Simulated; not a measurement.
# AlSiO2F at 3 levels of theory: results, times and hardware

AlSiO2F (SMILES O=[Si]1[O][Al]1[F]) has 5 atoms, and is taken here as neutral and with spin multiplicity 1. A run at the CCSD(T)/def2-SVP level (78 basis functions) needed 4.2 s, on 1 thread of an Arm Neoverse V2.

Neighbour distances: Al–Si 2.28 Å, Al–F 1.65 Å, Si–O 1.52 to 1.68 Å, Al–O 1.75 Å. Single points, run with an electronic-structure code. Each run used 1 thread of an Arm Neoverse V2.

| Method | Basis | Energy (hartree) | Correlation energy (hartree) | Wall time | Notes |
| --- | --- | --- | --- | --- | --- |
| MP2 | def2-TZVPP (177 functions) | −781.17438 | −0.90195 | 4.8 s | 13 frozen orbitals |
| CCSD(T) | def2-SVP (78 functions) | −780.47421 | −0.73136 | 4.2 s | 13 frozen orbitals |

No cost ratio is given, since the runs differ in settings.

Another geometry was used too. Neighbour distances: Al–Si 2.34 Å, Al–F 1.66 Å, Si–O 1.51 to 1.63 Å, Al–O 1.81 Å. Single point, computed with an electronic-structure code. Settings: def2-SVP (78 functions); no search from other starts. r²SCAN-D4 took 2.1 s on 1 thread of an Arm Neoverse V2. Result: energy −781.80491 hartree, HOMO–LUMO gap 3.22 eV.

The CCSD(T)/def2-SVP run was launched with `dft run input.yaml --threads 1 --pin off --max-ram 2610MiB --events-out events.jsonl --progress --plain --runs-dir runs`.

Times are wall-clock times, each measured once on a shared host, where other jobs can slow it. The program was a development build of December 2026, and later builds may differ in speed. Unless noted, its times include a search for a lower state from other starts. The results hold for the settings shown, and need not be converged.
